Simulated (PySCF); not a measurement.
# How long does PBE0 take for C5H13NSi2?

C5H13NSi2 (SMILES C=CCN1[SiH2]CC[SiH2]1) has 21 atoms, and is taken here as neutral and with spin multiplicity 1. An NMR calculation at the PBE0/pcSseg-1 level (215 basis functions) took 77 s in PySCF, on 1 thread of an Arm Neoverse N1.

Neighbour distances include: Si–N 1.75 to 1.76 Å, Si–C 1.89 Å, C–N 1.46 Å, C–C 1.33 to 1.54 Å. NMR calculations, run with PySCF 2.14.0 (with in-house routines). Settings: pcSseg-1 (215 functions); density fitting. Each run used 1 thread of an Arm Neoverse N1.
- B97-2: 75 s; mean C shielding 117.2 ppm, mean H shielding 27.79 ppm, HOMO–LUMO gap 6.49 eV
- PBE0 (continuum solvent, tetrahydrofuran): 77 s; mean C shielding 116.7 ppm, mean H shielding 27.58 ppm, HOMO–LUMO gap 6.78 eV

No cost ratio is given, since the runs differ in settings.

Each time is the wall time of a single run on a shared host, where other jobs can slow it. The results hold for the settings shown, and need not be converged.
